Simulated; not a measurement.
CH3ClFISi: results and run times by method

CH3ClFISi (SMILES C[Si](F)(Cl)I) has 8 atoms, and is taken here as neutral and with spin multiplicity 1. A run at the CCSD(T)/def2-TZVPP level (238 basis functions) finished in 1.9 min, on 4 threads of an Intel Xeon Platinum 8488C (Sapphire Rapids). Every run below took under five minutes.

Neighbour distances include: Si–I 2.42 Å, Si–Cl 2.04 Å, Si–F 1.59 Å, Si–C 1.84 Å. Single points, run with an electronic-structure code. Settings: core potential. Each one ran with 4 threads of an Intel Xeon Platinum 8488C (Sapphire Rapids).

Method        Basis                       Energy (hartree)  Correlation energy (hartree)  HOMO–LUMO gap (eV)  Dipole (D)  Wall time  Notes
BLYP-D4       def2-TZVPP (238 functions)  −1187.34642       –                             5.34                –           1.5 s
revPBE-D4     def2-TZVPP (238 functions)  −1187.28938       –                             5.47                –           1.4 s
B97M-V        def2-TZVPP (238 functions)  −1187.18323       –                             6.12                –           4.7 s
r²SCAN-D4     def2-TZVPP (238 functions)  −1187.42480       –                             6.07                2.01        3.1 s      also forces
CAM-B3LYP-D4  def2-TZVPP (238 functions)  −1187.41029       –                             9.77                –           2.9 s
HSE06-D4      def2-TZVPP (238 functions)  −1187.00684       –                             6.71                –           2.8 s
PBE0-D4       def2-TZVPP (238 functions)  −1187.02939       –                             7.48                –           2.5 s
PBE-QIDH      def2-TZVPP (238 functions)  −1186.68864       –                             –                   –           4.2 s      16 frozen orbitals
MP2           def2-QZVPP (426 functions)  −1185.91084       −1.46277                      –                   –           13 s       16 frozen orbitals
RPA@PBE       def2-TZVPP (238 functions)  −1186.13775       −1.77952                      –                   –           3.9 s      16 frozen orbitals
CCSD(T)       def2-TZVPP (238 functions)  −1185.68466       −1.26642                      –                   –           1.9 min    16 frozen orbitals

On like hardware and at like settings, PBE-QIDH/def2-TZVPP took about 2.8 times as long as BLYP-D4/def2-TZVPP, RPA@PBE/def2-TZVPP about 2.6 times and CCSD(T)/def2-TZVPP about 75 times. No ratio to BLYP-D4/def2-TZVPP is drawn for r²SCAN-D4/def2-TZVPP or MP2/def2-QZVPP, since the runs differ in settings.

The CCSD(T)/def2-TZVPP run was launched with:
    dft run in.yaml --threads 4 --pin off --events-out ev --progress --plain --max-ram 10444MiB

Each time is the wall time of a single run on a host shared with other jobs, which makes it rough. The times of the program are those of a development build of December 2026. Unless noted, its times include a search for a lower state from other starts. Results belong to these settings; their convergence is not shown here.
